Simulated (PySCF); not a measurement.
Timings for C3H13GeNSi: LC-ωPBE and PBE0

C3H13GeNSi (SMILES CC[CH2][GeH2][NH][SiH3]) has 19 atoms, and is taken here as neutral and with spin multiplicity 1. A TDDFT calculation at the PBE0/def2-SVPD level (246 basis functions) needed 49 s in PySCF, on 1 thread of an Arm Neoverse V2. Every run below took under a minute.

Neighbour distances include: Ge–N 1.83 Å, Ge–C 1.97 Å, Si–N 1.73 Å, C–C 1.52 Å. TDDFT calculations with polarisability, run with PySCF 2.14.0 (with in-house routines). Settings: density fitting. Hardware for each run: 1 thread of an Arm Neoverse V2.

Method   Basis                      Lowest singlet excitation (eV)  HOMO–LUMO gap (eV)  Wall time  Notes
LC-ωPBE  6-31G (102 functions)      6.51                            12.18               20 s       1 singlet; Tamm–Dancoff
PBE0     def2-SVPD (246 functions)  5.82                            7.19                49 s       6 singlets and 2 triplets

No cost ratio is given, since the runs differ in settings.

Each time is the wall time of a single run on a host shared with other jobs, which makes it rough. Results belong to these settings; their convergence is not shown here.
